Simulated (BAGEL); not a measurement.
# C4H3P at 3 levels of theory: results, times and hardware

C4H3P (SMILES C#CP1C=C1) has 8 atoms, and is taken here as neutral and with spin multiplicity 1. A run at the B3LYP/def2-SVP level (89 basis functions) needed 8.1 s in BAGEL, on 1 thread of an Arm Neoverse V2.

Neighbour distances: C–P 1.78 to 1.84 Å, C–C 1.20 to 1.31 Å, C–H 1.05 to 1.07 Å. Single points, computed with BAGEL 1.2.2. Settings: def2-SVP (89 functions); density fitting with qzvpp-jkfit. Each one ran with 1 thread of an Arm Neoverse V2.

| Method | Energy (hartree) | HOMO–LUMO gap (eV) | Dipole (D) | Wall time |
| --- | --- | --- | --- | --- |
| HF | −493.57973 | 13.01 | 1.55 | 1.6 s |
| B3LYP | −495.22374 | 6.25 | 1.45 | 8.1 s |
| PBE0 | −494.88742 | 6.64 | 1.57 | 7.5 s |

No ratio to HF is drawn for B3LYP or PBE0, because of a very short run.

The B3LYP run was launched with `BAGEL_NUM_THREADS=1 BAGEL dft.json > dft.out`.

Each time is the wall time of a single run on a host shared with other jobs, which makes it rough. The results hold for the settings shown, and need not be converged.
